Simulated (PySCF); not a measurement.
The cost of calculations on C3H7N

C3H7N (SMILES [CH2][N+](=C)C) has 11 atoms, and is taken here with a charge of +1 and with spin multiplicity 2. A run at the PBE0-D3(BJ)/6-311++G(2d,2p) level (178 basis functions) finished in 9.2 s in PySCF, on 1 thread of an Arm Neoverse V1. Every run below took under a minute.

Neighbour distances: C–N 1.33 to 1.48 Å, C–H 1.09 to 1.10 Å. Single points, run with PySCF 2.14.0 (with in-house routines). Settings: unrestricted; density fitting. Hardware for each run: 1 thread of an Arm Neoverse V1.

Method        Basis                            Energy (hartree)  Wall time
M06-L         6-31G (50 functions)             −172.88431        6.7 s
PBE0-D3(BJ)   6-311++G(2d,2p) (178 functions)  −172.80253        9.2 s
ωB97X-D3(BJ)  def2-TZVP (166 functions)        −173.09823        11 s

No ratio to M06-L/6-31G is drawn for PBE0-D3(BJ)/6-311++G(2d,2p) or ωB97X-D3(BJ)/def2-TZVP, since the runs differ in settings.

Times are wall-clock times, each measured once on a shared host, where other jobs can slow it. The results hold for the settings shown, and need not be converged.
